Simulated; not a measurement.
# What PBE and r²SCAN cost for Ca5Se5

The system is a slab of composition Ca5Se5. A relaxation of the atoms at the r²SCAN level (10 atoms, 6×6×1 k mesh) needed 2.0 min, on 4 threads of an Intel Xeon 6975P-C (Granite Rapids). Every run below took under five minutes.

Starting cell: 10 atoms, edges of 4.197, 5.935 and 22.393 Å, angles of 90°. Relaxation of the atoms, computed with an electronic-structure code. Settings: plane waves to 500 eV with PAW (an earlier set); a 6×6×1 k mesh; no spin polarisation. r²SCAN took 2.0 min on 4 threads of an Intel Xeon 6975P-C (Granite Rapids). Result: gap 2.12 eV.

Another structure of this composition, at the start: 10 atoms, edges of 4.165, 5.890 and 22.330 Å, angles of 90°. Relaxation of the atoms, computed with an electronic-structure code. Further output: fields on a grid. Settings: plane waves to 420 eV with PAW (an earlier set); a 6×6×1 k mesh; no spin polarisation. PBE took 89 s on 4 threads of an Intel Xeon Platinum 8488C (Sapphire Rapids). Result: gap 1.65 eV.

The r²SCAN run was launched with `dft run input.yaml --threads 4 --pin off --max-ram 10240MiB --backend cpu --events-out ev --progress --plain --runs-dir out`.

Times are wall-clock times, each measured once on a host shared with other jobs, which makes it rough. The program was a development build of December 2026, and later builds may differ in speed. Gaps lie between the cell's highest filled and lowest empty level on the k mesh. Results belong to these settings; their convergence is not shown here.
